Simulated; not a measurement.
C2H3N2O2 at 2 levels of theory: results, times and hardware

C2H3N2O2 has 9 atoms, and is taken here with a charge of −1 and with spin multiplicity 1. A geometry optimisation at the PBE0-D4/def2-SVPD level (150 basis functions) needed 5.5 min, on 1 thread of an Arm Neoverse V1. Every run below took under ten minutes.

Neighbour distances at the start: C–O 1.26 to 1.27 Å, N–N 1.12 Å, C–C 1.56 Å, C–H 1.11 Å. No bond of normal length joins C2H3O2 and N2, which come within 2.71 Å. Geometry optimisations, run with an electronic-structure code. Settings: def2-SVPD (150 functions).

Method   Energy (hartree)  Wall time  Hardware
PBE-D4   −337.46188        2.4 min    1 thread, Arm Neoverse V2
PBE0-D4  −337.44896        5.5 min    1 thread, Arm Neoverse V1

No cost ratio is given, since the runs differ in hardware.

The PBE0-D4 run was launched with:
    dft run input.yaml --threads 1 --pin off --max-ram 2560MiB --backend cpu --events-out ev --progress --plain --runs-dir out

Times are wall-clock times, each measured once on a shared host, where other jobs can slow it. The program was a development build of December 2026, and later builds may differ in speed. Unless noted, its times include a search for a lower state from other starts. Results belong to these settings; their convergence is not shown here.
